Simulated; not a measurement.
# What HF and r²SCAN cost for C3MgO

C3MgO (SMILES [C]=[C]1[Mg][C]1[O-]) has 5 atoms, and is taken here with a charge of −1 and with spin multiplicity 2. A run at the r²SCAN-D4/def2-SVPD level (104 basis functions) took 6.0 s, on 2 threads of an Intel Xeon at 2.5 GHz (Skylake/Cascade Lake).

Neighbour distances: Mg–C 2.22 to 2.41 Å, C–O 1.25 Å, C–C 1.26 to 1.38 Å. Single points, run with an electronic-structure code. Settings: unrestricted. Each one ran with 2 threads of an Intel Xeon at 2.5 GHz (Skylake/Cascade Lake).
- r²SCAN-D4 (def2-SVPD, 104 functions; no search from other starts): 6.0 s; energy −389.19345 hartree
- HF (STO-3G, 29 functions): 1.8 s; energy −382.75278 hartree

No ratio is drawn from the two times, since the runs differ in settings. ⟨S²⟩ of the unrestricted determinant reaches 1.21, against 0.75 for a pure spin state.

The r²SCAN-D4/def2-SVPD run was launched with `dft run input.yaml --threads 2 --pin off --max-ram 4350MiB --events-out events.jsonl --progress --plain --runs-dir runs`.

Each time is the wall time of a single run on a shared host, where other jobs can slow it. The program was a development build of December 2026, and later builds may differ in speed. Unless noted, its times include a search for a lower state from other starts. The results hold for the settings shown, and need not be converged.
